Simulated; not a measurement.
# The cost of calculations on C4H5BrN2Si

C4H5BrN2Si (SMILES [SiH3]c1cc(Br)ncn1) has 13 atoms, and is taken here as neutral and with spin multiplicity 1. A run at the CCSD(T)/def2-SVP level (159 basis functions) needed 2.8 min, on 2 threads of an Intel Xeon at 2.5 GHz (Skylake/Cascade Lake).

Neighbour distances include: C–Br 1.91 Å, Si–C 1.90 Å, C–N 1.32 to 1.35 Å, C–C 1.40 Å. Single points, computed with an electronic-structure code. Hardware for each run: 2 threads of an Intel Xeon at 2.5 GHz (Skylake/Cascade Lake).
- MP2 (def2-TZVPP, 346 functions; 20 frozen orbitals): 58 s; energy −3126.13012 hartree, correlation energy −1.41029 hartree
- CCSD(T) (def2-SVP, 159 functions; 20 frozen orbitals): 2.8 min; energy −3125.25236 hartree, correlation energy −1.24722 hartree

No cost ratio is given, since the runs differ in settings.

Another geometry was used too. Neighbour distances include: C–Br 1.90 Å, Si–C 1.90 Å, C–N 1.31 to 1.33 Å, C–C 1.38 to 1.39 Å. Single point, run with an electronic-structure code. Settings: def2-SVP (159 functions); no search from other starts. r²SCAN-D4 took 8.7 s on 2 threads of an Intel Xeon at 2.5 GHz (Skylake/Cascade Lake). Result: energy −3127.78935 hartree, HOMO–LUMO gap 3.79 eV.

The CCSD(T)/def2-SVP run was launched with `dft run input.yaml --threads 2 --pin off --max-ram 5220MiB --events-out events.jsonl --progress --plain --runs-dir runs`.

Each time is the wall time of a single run on a shared host, where other jobs can slow it. The program was a development build of December 2026, and later builds may differ in speed. Unless noted, its times include a search for a lower state from other starts. The results hold for the settings shown, and need not be converged.
